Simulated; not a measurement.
# Timings for AuF: PBE0 and MP2

AuF has 2 atoms, and is taken here with a charge of −1 and with spin multiplicity 2. A run at the MP2/def2-QZVPPD level (154 basis functions) took 66 s, on 2 threads of an Intel Xeon at 2.5 GHz (Skylake/Cascade Lake).

Neighbour distances: Au–F 1.96 Å. Single point, run with an electronic-structure code. Settings: def2-TZVPD (83 functions); unrestricted; no search from other starts; core potential. PBE0 took 5.4 s on 1 thread of an AMD EPYC (Zen 3). Result: energy −235.55459 hartree.

A busy host probably lengthened the run of PBE0.

Another geometry was used too. Neighbour distances: Au–F 1.94 Å. Single point, run with an electronic-structure code. Settings: def2-QZVPPD (154 functions); unrestricted; core potential. MP2 (1 frozen orbital) took 66 s on 2 threads of an Intel Xeon at 2.5 GHz (Skylake/Cascade Lake). Result: energy −235.27860 hartree, correlation energy −0.98944 hartree.

The MP2/def2-QZVPPD run was launched with `dft run input.yaml --threads 2 --pin off --max-ram 5400MiB --backend cpu --events-out ev --progress --plain --runs-dir out`.

Each time is the wall time of a single run on a host shared with other jobs, which makes it rough. The program was a development build of December 2026, and later builds may differ in speed. Unless noted, its times include a search for a lower state from other starts. The results hold for the settings shown, and need not be converged.
